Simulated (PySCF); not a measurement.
# Timings for VNH2SClF: RPA@PBE and G₀W₀@PBE0

The system is VNH2SClF in a periodic box. A run at the G₀W₀@PBE0 level (7 atoms, 1×1×1 k mesh) needed 39 s in PySCF, on 2 threads of an Intel Xeon at 2.7 GHz, building on an earlier run. Every run below took under five minutes.

Cell: 7 atoms, edges of 13.000, 12.000 and 12.000 Å, angles of 90°. Single points, run with PySCF 2.14.0. Settings: Gaussian basis def2-svp (all-electron); a 1×1×1 k mesh; no spin polarisation; integrals read from an earlier run. Each run used 2 threads of an Intel Xeon at 2.7 GHz.
- RPA@PBE (17 frozen bands; time includes a second solve with a finite-size correction): 76 s; correlation energy −6.158 eV/atom
- G₀W₀@PBE0 (17 frozen bands): 39 s; gap 8.34 eV

No cost ratio is given, because of a start from an earlier run. The 8.34 eV of G₀W₀@PBE0 is a quasiparticle gap; its starting point has 4.70 eV.

The G₀W₀@PBE0 run was launched with `OMP_NUM_THREADS=2 python -u run.py > log`.

Times are wall-clock times, each measured once on a host shared with other jobs, which makes it rough. Gaps lie between the cell's highest filled and lowest empty level on the k mesh. The results hold for the settings shown, and need not be converged.
